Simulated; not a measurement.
# Timings for SiPH7O: PBE, CCSD(T) and more

SiPH7O (SMILES O[SiH3].P) has 10 atoms, and is taken here as neutral and with spin multiplicity 1. A run at the CCSD(T)/def2-TZVPPD level (255 basis functions) finished in 69 s, on 4 threads of an Arm Neoverse V2. Every run below took under five minutes.

Neighbour distances: Si–O 1.65 Å, P–H 1.42 Å, Si–H 1.48 to 1.49 Å, O–H 0.96 Å. No bond of normal length joins SiH4O and PH3, which come within 3.13 Å. Single points, computed with an electronic-structure code. Each run used 4 threads of an Arm Neoverse V2.

| Method | Basis | Energy (hartree) | Correlation energy (hartree) | HOMO–LUMO gap (eV) | Wall time | Notes |
| --- | --- | --- | --- | --- | --- | --- |
| BLYP-D4 | def2-TZVPPD (255 functions) | −710.33379 | – | – | 1.9 s |  |
| PBE-D4 | def2-TZVPPD (255 functions) | −709.94868 | – | – | 1.4 s |  |
| B97M-V | def2-TZVPPD (255 functions) | −710.16629 | – | – | 7.0 s |  |
| r²SCAN-D4 | def2-TZVPPD (255 functions) | −710.25647 | – | – | 3.2 s |  |
| HF | STO-3G (30 functions) | −700.39696 | – | – | 0.10 s |  |
| HSE06-D4 | def2-TZVPPD (255 functions) | −709.99544 | – | – | 2.3 s |  |
| PBE0-D4 | def2-TZVPPD (255 functions) | −710.01372 | – | 7.28 | 2.4 s |  |
| ωB97M-V | def2-TZVPPD (255 functions) | −710.26271 | – | – | 7.0 s |  |
| B2PLYP | def2-TZVPPD (255 functions) | −710.05286 | – | – | 4.2 s | 11 frozen orbitals |
| MP2 | def2-QZVPPD (449 functions) | −709.31011 | −0.59320 | – | 14 s | 11 frozen orbitals |
| CCSD(T) | def2-TZVPPD (255 functions) | −709.31962 | −0.62543 | – | 69 s | 11 frozen orbitals |

With matching settings and hardware, ωB97M-V/def2-TZVPPD took about 4.8 times as long as PBE-D4/def2-TZVPPD, B2PLYP/def2-TZVPPD about 2.9 times and CCSD(T)/def2-TZVPPD about 48 times. No ratio to PBE-D4/def2-TZVPPD is drawn for MP2/def2-QZVPPD, since the runs differ in settings.

The CCSD(T)/def2-TZVPPD run was launched with `dft run in.yaml --threads 4 --pin off --events-out ev --progress --plain --max-ram 9574MiB`.

Each time is the wall time of a single run on a host shared with other jobs, which makes it rough. The program was a development build of December 2026, and later builds may differ in speed. Unless noted, its times include a search for a lower state from other starts. Results belong to these settings; their convergence is not shown here.
